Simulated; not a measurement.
# AlSiN2HCl: results and run times by method

AlSiN2HCl (SMILES N#[Si][NH][Al][Cl]) has 6 atoms, and is taken here as neutral and with spin multiplicity 2. A run at the r²SCAN-D4/def2-SVP level (87 basis functions) took 2.0 s, on 2 threads of an Intel Xeon 6975P-C (Granite Rapids). Every run below took under ten seconds.

Neighbour distances: Al–Cl 2.05 Å, Si–N 1.56 to 1.71 Å, Al–N 1.84 Å, N–H 1.02 Å. Single points, run with an electronic-structure code. Settings: unrestricted. Each one ran with 2 threads of an Intel Xeon 6975P-C (Granite Rapids).

| Method | Basis | Energy (hartree) | Wall time | Notes |
| --- | --- | --- | --- | --- |
| r²SCAN-D4 | def2-SVP (87 functions) | −1101.66416 | 2.0 s | no search from other starts |
| HF | STO-3G (38 functions) | −1087.19848 | 0.89 s |  |

No cost ratio is given, since the runs differ in settings. ⟨S²⟩ of the unrestricted determinant reaches 1.82, against 0.75 for a pure spin state.

The r²SCAN-D4/def2-SVP run was launched with `dft run input.yaml --threads 2 --pin off --max-ram 4350MiB --events-out events.jsonl --progress --plain --runs-dir runs`.

Each time is the wall time of a single run on a host shared with other jobs, which makes it rough. The times of the program are those of a development build of December 2026. Unless noted, its times include a search for a lower state from other starts. Results belong to these settings; their convergence is not shown here.
